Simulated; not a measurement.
# Timings for InGe3O3: PBE and r²SCAN

The system is a crystal of composition InGe3O3. A run at the r²SCAN level (7 atoms, 8×8×6 k mesh) needed 56 s, on 1 thread of an Intel Xeon 6975P-C (Granite Rapids).

Cell: 7 atoms, space group Cm, edges of 4.972, 4.972 and 6.068 Å, angles of 103.6°, 103.6° and 107.6°, 18.74 Å³ per atom. Single points with forces and stress, run with an electronic-structure code. Settings: no spin polarisation. Each one ran with 1 thread of an Intel Xeon 6975P-C (Granite Rapids).
- PBE (plane waves to 420 eV with PAW; 6×6×4 mesh): 12 s; no gap, pressure 0.1 GPa, largest force 0.048 eV/Å
- r²SCAN (plane waves to 500 eV with PAW; 8×8×6 mesh): 56 s; no gap, pressure −3.6 GPa, largest force 0.584 eV/Å

No ratio is drawn from the two times, since the runs differ in settings.

The r²SCAN run was launched with `dft run input.yaml --threads 1 --pin off --max-ram 2560MiB --backend cpu --events-out ev --progress --plain --runs-dir out`.

Times are wall-clock times, each measured once on a host shared with other jobs, which makes it rough. The times of the program are those of a development build of December 2026. The results hold for the settings shown, and need not be converged.
